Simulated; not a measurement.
# What PBE0 and CCSD(T) cost for B2SiNH3

B2SiNH3 (SMILES [BH2-]1B2[NH+]=[Si]12) has 7 atoms, and is taken here as neutral and with spin multiplicity 1. A run at the CCSD(T)/def2-TZVP level (148 basis functions) finished in 29 s, on 1 thread of an Arm Neoverse V1. Every run below took under a minute.

Neighbour distances include: Si–N 1.79 Å, B–Si 2.11 to 2.20 Å, B–N 1.37 Å, B–B 1.61 Å. Single points, computed with an electronic-structure code. Each one ran with 1 thread of an Arm Neoverse V1.

| Method | Basis | Energy (hartree) | Correlation energy (hartree) | HOMO–LUMO gap (eV) | Dipole (D) | Wall time | Notes |
| --- | --- | --- | --- | --- | --- | --- | --- |
| PBE0 | def2-TZVPD (181 functions) | −395.50915 | – | 4.07 | 3.41 | 7.8 s | also forces |
| CCSD(T) | def2-TZVP (148 functions) | −395.06309 | −0.56395 | – | – | 29 s | 8 frozen orbitals |

No cost ratio is given, since the runs differ in settings.

The CCSD(T)/def2-TZVP run was launched with `dft run input.yaml --threads 1 --pin off --max-ram 2610MiB --events-out events.jsonl --progress --plain --runs-dir runs`.

Times are wall-clock times, each measured once on a host shared with other jobs, which makes it rough. The program was a development build of December 2026, and later builds may differ in speed. Unless noted, its times include a search for a lower state from other starts. Results belong to these settings; their convergence is not shown here.
